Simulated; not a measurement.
# How long does HSE06 take for C33?

The system is a supercell of composition C33 with a charge of −1 per cell. A run at the HSE06 level (33 atoms, 1×1×1 shifted k mesh) took 17 s, on one NVIDIA H100 GPU and 2 threads of an AMD EPYC 7R13 (Zen 3), building on an earlier run. Every run below took under a minute.

Cell: 33 atoms, edges of 6.186 Å, angles of 109.5°, 5.52 Å³ per atom. Single points with forces, computed with an electronic-structure code. Settings: a 1×1×1 shifted k mesh; spin-polarised; total moment held. Hardware for each run: one NVIDIA H100 GPU and 2 threads of an AMD EPYC 7R13 (Zen 3).

| Method | Basis | Gap (eV) | Largest force (eV/Å) | Net moment (μB) | Wall time | Notes |
| --- | --- | --- | --- | --- | --- | --- |
| PBE | PAW (an earlier set), 550 eV | 0.42 | 0.029 | 1.00 | 3.1 s |  |
| r²SCAN | PAW (an earlier set), 500 eV | 0.66 | 0.762 | 1.00 | 2.1 s |  |
| HSE06 | PAW (an earlier set), 420 eV | – | 0.418 | – | 17 s | started from an earlier run; also populations, field gradients and analysis of states |

No ratio to PBE is drawn for r²SCAN or HSE06, since the runs differ in settings. At one k point in this cell, the results of HSE06 may be off.

Each time is the wall time of a single run on a host shared with other jobs, which makes it rough. Other jobs may have used the GPU too. The program was a development build of December 2026, and later builds may differ in speed. With spin, its times can include a search for a lower state. Gaps lie between the cell's highest filled and lowest empty level on the k mesh. The 1×1×1 mesh is coarse, and a denser one would cost more. The results hold for the settings shown, and need not be converged.
